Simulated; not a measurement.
C3H9GaOS at 8 levels of theory: results, times and hardware

C3H9GaOS (SMILES C[CH](C)[Ga]([OH])[SH]) has 15 atoms, and is taken here as neutral and with spin multiplicity 1. A run at the CCSD(T)/def2-TZVPP level (340 basis functions) needed 16 s, on one NVIDIA H100 GPU and 2 threads of an AMD EPYC 7R13 (Zen 3). Every run below took under a minute.

Neighbour distances include: Ga–S 2.20 Å, Ga–O 1.79 Å, Ga–C 1.98 Å, C–C 1.52 Å. Single points, computed with an electronic-structure code. Hardware for each run: one NVIDIA H100 GPU and 2 threads of an AMD EPYC 7R13 (Zen 3).

Method     Basis                       Energy (hartree)  Correlation energy (hartree)  HOMO–LUMO gap (eV)  Dipole (D)  Wall time  Notes
PBE-D4     def2-TZVPP (340 functions)  −2517.47378       –                             4.95                2.60        11 s       also forces
r²SCAN-D4  def2-TZVPP (340 functions)  −2518.03152       –                             5.50                2.68        12 s       also forces
PBE0-D4    def2-TZVPP (340 functions)  −2517.56667       –                             6.96                –           13 s
ωB97M-V    def2-TZVPP (340 functions)  −2517.95479       –                             10.82               2.70        17 s       also forces
ωB97X-V    def2-TZVPP (340 functions)  −2517.88106       –                             11.22               –           7.5 s
B2PLYP     def2-TZVPP (340 functions)  −2517.52099       –                             –                   –           15 s       18 frozen orbitals
MP2        def2-QZVPP (657 functions)  −2516.21014       −1.49710                      –                   –           12 s       18 frozen orbitals
CCSD(T)    def2-TZVPP (340 functions)  −2515.92959       −1.27701                      –                   –           16 s       18 frozen orbitals

No ratio to PBE-D4/def2-TZVPP is drawn for the higher levels, because of different settings or a GPU on a shared host.

The CCSD(T)/def2-TZVPP run was launched with:
    dft run in.yaml --threads 2 --pin off --events-out ev --progress --plain --max-ram 32768MiB --backend cuda --devices 0, --max-vram 18GiB

Each time is the wall time of a single run on a shared host, where other jobs can slow it. Other jobs may have used the GPU too. The times of the program are those of a development build of December 2026. Unless noted, its times include a search for a lower state from other starts. The results hold for the settings shown, and need not be converged.
